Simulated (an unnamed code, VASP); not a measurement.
# TiCo: results and run times by method

The system is a crystal of composition TiCo. A relaxation of cell and atoms at the B3LYP level (2 atoms, 5×5×5 k mesh) needed 56 s in the unnamed code, on 2 threads of an AMD EPYC 9R45 (Zen 5).

Starting cell: 2 atoms, space group Pm-3m, edges of 2.986 Å, angles of 90°, 13.31 Å³ per atom. Relaxations of cell and atoms, computed with the unnamed code. Settings: spin-polarised.

| Method | Basis | k mesh | Relaxed volume (Å³/atom) | Gap (eV) | Net moment (μB) | Wall time | Hardware | Notes |
| --- | --- | --- | --- | --- | --- | --- | --- | --- |
| BLYP-D3(BJ) | PAW, 420 eV | 9×9×9 | 12.42 | none | 0.63 | 5.9 s | 2 threads, Intel Xeon 6975P-C (Granite Rapids) |  |
| revPBE-D3(BJ) | PAW, 420 eV | 9×9×9 | 12.52 | none | 0.75 | 4.0 s | 2 threads, Intel Xeon 6975P-C (Granite Rapids) |  |
| r²SCAN | PAW, 500 eV | 14×14×14 | 13.35 | none | 0.89 | 40 s | 1 thread, Intel Xeon 6975P-C (Granite Rapids) | also populations and fields on a grid |
| B3LYP | PAW, 420 eV | 5×5×5 | 13.98 | none | 1.00 | 56 s | 2 threads, AMD EPYC 9R45 (Zen 5) | also fields on a grid |
| HSE06 | PAW, 420 eV | 5×5×5 | 13.79 | none | 1.00 | 57 s | 2 threads, Intel Xeon 6975P-C (Granite Rapids) | also fields on a grid |
| PBE0 | PAW, 420 eV | 5×5×5 | 13.77 | none | 1.00 | 88 s | 2 threads, Intel Xeon Platinum 8488C (Sapphire Rapids) |  |
| PBE0 | PAW, 420 eV | 5×5×5 | 13.77 | none | 1.00 | 78 s | 1 × NVIDIA H100 + 2 threads, AMD EPYC 7R13 (Zen 3) |  |

No ratio to BLYP-D3(BJ) is drawn for the higher levels, since the runs differ in hardware or settings.

The starting cell is the same as at the start above. Relaxations of cell and atoms, run with VASP 6.6.1. Further output: populations. Settings: spin-polarised.

| Method | Basis | k mesh | Relaxed volume (Å³/atom) | Gap (eV) | Net moment (μB) | Hardware |
| --- | --- | --- | --- | --- | --- | --- |
| PBE | PAW (Co, Ti_sv), 600 eV | 14×14×14 | 13.26 | none | 0.87 | 1 MPI rank, Intel Xeon Platinum 8259CL (Cascade Lake) |
| r²SCAN | PAW (Co, Ti_sv), 500 eV | 14×14×14 | 13.37 | none | 0.89 | 2 MPI ranks, AMD EPYC 9R45 (Zen 5) |
| HF | PAW (Co, Ti_sv), 600 eV | 5×5×5 | 22.58 | none | 1.13 | 4 MPI ranks, Intel Xeon Platinum 8488C (Sapphire Rapids) |

The B3LYP run was launched with `dft run input.yaml --threads 2 --pin off --max-ram 5632MiB --backend cpu --events-out ev --progress --plain --runs-dir out`.

Times are wall-clock times, each measured once on a shared host, where other jobs can slow it. Other jobs may have used the GPU too. The unnamed code was a development build of December 2026, and later builds may differ in speed. With spin, its times can include a search for a lower state. Some runs may not have reached the lowest state. The results hold for the settings shown, and need not be converged.
